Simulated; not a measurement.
# How long does PBE0 take for C3H3AgO?

C3H3AgO has 8 atoms, and is taken here with a charge of +1 and with spin multiplicity 2. A run at the PBE0-D4/def2-TZVP level (182 basis functions) took 6.5 s, on 4 threads of an Arm Neoverse V2, building on an earlier run. Every run below took under ten seconds.

Neighbour distances: Ag–C 2.01 to 2.05 Å, C–O 1.13 Å, C–C 1.35 Å, C–H 1.10 Å. Single points, run with an electronic-structure code. Settings: def2-TZVP (182 functions); unrestricted; no search from other starts; core potential; started from an earlier run. Each run used 4 threads of an Arm Neoverse V2.
- PBE-D4: 2.6 s; energy −337.85308 hartree
- r²SCAN-D4: 6.5 s; energy −338.00727 hartree
- PBE0-D4: 6.5 s; energy −337.82939 hartree

No ratio to PBE-D4 is drawn for r²SCAN-D4 or PBE0-D4, because of a start from an earlier run.

The PBE0-D4 run was launched with `dft run in.yaml --threads 4 --pin off --events-out ev --progress --plain --max-ram 3916MiB`.

Times are wall-clock times, each measured once on a shared host, where other jobs can slow it. The program was a development build of December 2026, and later builds may differ in speed. The results hold for the settings shown, and need not be converged.
